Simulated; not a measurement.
# Si5O6: results and run times by method

Si5O6 has 11 atoms, and is taken here with a charge of +1 and with spin multiplicity 2. A run at the PBE0-D4/def2-TZVP level (371 basis functions) needed 63 s, on 4 threads of an Arm Neoverse V2. Every run below took under five minutes.

Neighbour distances: Si–Si 2.37 to 2.41 Å, Si–O 1.55 to 1.72 Å. Single points, computed with an electronic-structure code. Settings: def2-TZVP (371 functions); unrestricted; no search from other starts. Hardware for each run: 4 threads of an Arm Neoverse V2.
- PBE-D4 (started from an earlier run): 15 s; energy −1897.91613 hartree
- B97M-V (started from an earlier run): 56 s; energy −1898.55981 hartree
- PBE0-D4: 63 s; energy −1897.97713 hartree

No ratio to PBE-D4 is drawn for B97M-V or PBE0-D4, because of different settings or a start from an earlier run.

The PBE0-D4 run was launched with `dft run in.yaml --threads 4 --pin off --events-out ev --progress --plain --max-ram 6963MiB`.

Times are wall-clock times, each measured once on a host shared with other jobs, which makes it rough. The program was a development build of December 2026, and later builds may differ in speed. Results belong to these settings; their convergence is not shown here.
